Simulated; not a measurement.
# The cost of calculations on SiPH3F

SiPH3F has 6 atoms, and is taken here with a charge of −1 and with spin multiplicity 1. A run at the r²SCAN-D4/def2-SVPD level (95 basis functions) took 1.1 s, on 1 thread of an Intel Xeon 6975P-C (Granite Rapids). Every run below took under ten seconds.

Neighbour distances: Si–P 2.03 Å, Si–F 1.67 Å, Si–H 1.48 Å. No bond of normal length joins SiPHF, H and H, which come within 0.78 Å. Single points, computed with an electronic-structure code. Each run used 1 thread of an Intel Xeon 6975P-C (Granite Rapids).
- r²SCAN-D4 (def2-SVPD, 95 functions; no search from other starts): 1.1 s; energy −732.16617 hartree, HOMO–LUMO gap 2.61 eV
- HF (STO-3G, 26 functions): 0.10 s; energy −721.95895 hartree

No ratio is drawn from the two times, since the runs differ in settings. The highest filled level lies above zero in at least one run, where the extra charge is then held only by the finite basis.

The r²SCAN-D4/def2-SVPD run was launched with `dft run input.yaml --threads 1 --pin off --max-ram 2610MiB --events-out events.jsonl --progress --plain --runs-dir runs`.

Each time is the wall time of a single run on a shared host, where other jobs can slow it. The times of the program are those of a development build of December 2026. Unless noted, its times include a search for a lower state from other starts. The results hold for the settings shown, and need not be converged.
